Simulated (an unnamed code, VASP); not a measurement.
# What PBE and HSE06 cost for ZnGeAs2

The system is a crystal of composition ZnGeAs2. A run at the HSE06 level (4 atoms, 4×4×4 k mesh) needed 69 s in the unnamed code, on 4 threads of an Arm Neoverse N1.

Cell: 4 atoms, space group R3m, edges of 6.906 Å, angles of 33.9°, 22.79 Å³ per atom. Single points with forces and stress, run with the unnamed code. Settings: no spin polarisation.

| Method | Basis | k mesh | Gap (eV) | Pressure (GPa) | Largest force (eV/Å) | Wall time | Hardware | Notes |
| --- | --- | --- | --- | --- | --- | --- | --- | --- |
| PBE | PAW, 420 eV | 8×8×8 | none | 2.5 | 0.201 | 12 s | 2 threads, Arm Neoverse V1 | also bands on a path |
| r²SCAN | PAW, 500 eV | 6×6×6 | none | 0.0 | 0.005 | 13 s | 4 threads, Arm Neoverse N1 |  |
| HSE06 | PAW, 420 eV | 4×4×4 | none | 0.9 | 0.180 | 69 s | 4 threads, Arm Neoverse N1 |  |

No ratio to PBE is drawn for r²SCAN or HSE06, since the runs differ in hardware and settings.

Starting cell: 4 atoms, space group R3m, edges of 6.875 Å, angles of 33.9°, 22.55 Å³ per atom. Relaxation of cell and atoms, run with VASP 6.6.1. Settings: plane waves to 550 eV with PAW (As, Ge_d, Zn); a 6×6×6 k mesh; no spin polarisation; r²SCAN+rVV10. Result: relaxed volume 22.56 Å³/atom, no gap.

r²SCAN+rVV10 includes a first relaxation with PBE.

Starting cell: 4 atoms, space group R3m, edges of 6.906 Å, angles of 33.9°, 22.79 Å³ per atom. Relaxation of cell and atoms, run with the unnamed code. Settings: plane waves to 420 eV with PAW; a 4×4×4 k mesh; no spin polarisation. HSE06 took 6.0 min on 2 threads of an Arm Neoverse V1. Result: relaxed volume 23.19 Å³/atom, no gap.

The HSE06 (single point) run was launched with `dft run input.yaml --threads 4 --pin off --max-ram 3686MiB --backend cpu --events-out ev --progress --plain --runs-dir out`.

Each time is the wall time of a single run on a host shared with other jobs, which makes it rough. The unnamed code was a development build of December 2026, and later builds may differ in speed. The 4×4×4 mesh is coarse, and a denser one would cost more. Results belong to these settings; their convergence is not shown here.
